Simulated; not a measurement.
# How long does CCSD(T) take for Li2S?

Li2S has 3 atoms, and is taken here as neutral and with spin multiplicity 1. A run at the CCSD(T)/def2-TZVPPD level (95 basis functions) finished in 0.65 s, on 4 threads of an Arm Neoverse V1, building on an earlier run. Every run below took under ten seconds.

Neighbour distances: Li–S 2.15 Å, Li–Li 2.86 Å. Single points, run with an electronic-structure code. Each one ran with 4 threads of an Arm Neoverse V1.

| Method | Basis | Energy (hartree) | Correlation energy (hartree) | HOMO–LUMO gap (eV) | Wall time | Notes |
| --- | --- | --- | --- | --- | --- | --- |
| PBE-D4 | def2-TZVPD (80 functions) | −413.08826 | – | 1.62 | 0.40 s | no search from other starts; started from an earlier run |
| r²SCAN-D4 | def2-TZVPD (80 functions) | −413.26795 | – | 2.19 | 0.95 s | no search from other starts; started from an earlier run |
| PBE0-D4 | def2-TZVPD (80 functions) | −413.12648 | – | 3.06 | 0.40 s |  |
| CCSD(T) | def2-TZVPPD (95 functions) | −412.79898 | −0.29725 | – | 0.65 s | 5 frozen orbitals; no search from other starts; started from an earlier run |

No ratio to PBE-D4/def2-TZVPD is drawn for r²SCAN-D4/def2-TZVPD, PBE0-D4/def2-TZVPD or CCSD(T)/def2-TZVPPD, because of different settings or a start from an earlier run.

The CCSD(T)/def2-TZVPPD run was launched with `dft run in.yaml --threads 4 --pin off --events-out ev --progress --plain --max-ram 3916MiB`.

Each time is the wall time of a single run on a host shared with other jobs, which makes it rough. The program was a development build of December 2026, and later builds may differ in speed. Unless noted, its times include a search for a lower state from other starts. The results hold for the settings shown, and need not be converged.
